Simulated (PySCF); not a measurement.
# The cost of calculations on C4H11GaGeO

C4H11GaGeO (SMILES [GeH3][O][Ga]1[CH2]CC[CH2]1) has 18 atoms, and is taken here as neutral and with spin multiplicity 1. An NMR calculation at the PBE0/pcSseg-1 level (222 basis functions) finished in 65 s in PySCF, on 1 thread of an Arm Neoverse V1. Every run below took under five minutes.

Neighbour distances include: Ge–O 1.77 Å, Ga–O 1.78 Å, Ga–C 1.98 Å, C–C 1.54 Å. NMR calculations, computed with PySCF 2.14.0 (with in-house routines). Settings: pcSseg-1 (222 functions); density fitting. Each one ran with 1 thread of an Arm Neoverse V1.

| Method | Mean C shielding (ppm) | Mean H shielding (ppm) | HOMO–LUMO gap (eV) | Wall time | Notes |
| --- | --- | --- | --- | --- | --- |
| PBE | 159.9 | 28.95 | 4.45 | 65 s |  |
| PBE0 | 166.5 | 29.16 | 6.45 | 65 s | also field gradients and fields on a grid |

No ratio is drawn from the two times, since the runs differ in settings.

Times are wall-clock times, each measured once on a shared host, where other jobs can slow it. The results hold for the settings shown, and need not be converged.
